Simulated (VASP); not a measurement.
# How long does r²SCAN take for Ta?

The system is a crystal of composition Ta. A run at the r²SCAN level (2 atoms, 8×8×8 k mesh) needed 2.6 min in VASP, with 1 MPI rank on an Intel Xeon Platinum 8481C (Sapphire Rapids). Every run below took under five minutes.

Cell: 2 atoms, space group I4_1/amd, edges of 3.927 Å, angles of 97.4°, 97.4° and 137.8°, 18.98 Å³ per atom. Single points with forces and stress, run with VASP 6.6.1. Settings: an 8×8×8 k mesh; no spin polarisation.

| Method | Basis | Gap (eV) | Pressure (GPa) | Wall time | Hardware | Notes |
| --- | --- | --- | --- | --- | --- | --- |
| PBE | PAW (Ta_pv), 520 eV | none | 6.0 | 20 s | 1 MPI rank, Intel Xeon 6975P-C (Granite Rapids) |  |
| PBEsol | PAW (Ta_pv), 500 eV | none | −0.4 | 26 s | 1 MPI rank, AMD EPYC (Zen 5) | also fields on a grid |
| r²SCAN | PAW (Ta_pv), 550 eV | none | 3.3 | 2.6 min | 1 MPI rank, Intel Xeon Platinum 8481C (Sapphire Rapids) |  |

No ratio to PBE is drawn for r²SCAN, since the runs differ in hardware and settings. The time of r²SCAN includes a first step with PBE, which took 32 s.

Each step of the r²SCAN run was launched with `mpirun -np 1 vasp_std > vasp.out`.

Each time is the wall time of a single run on a host shared with other jobs, which makes it rough. The results hold for the settings shown, and need not be converged.
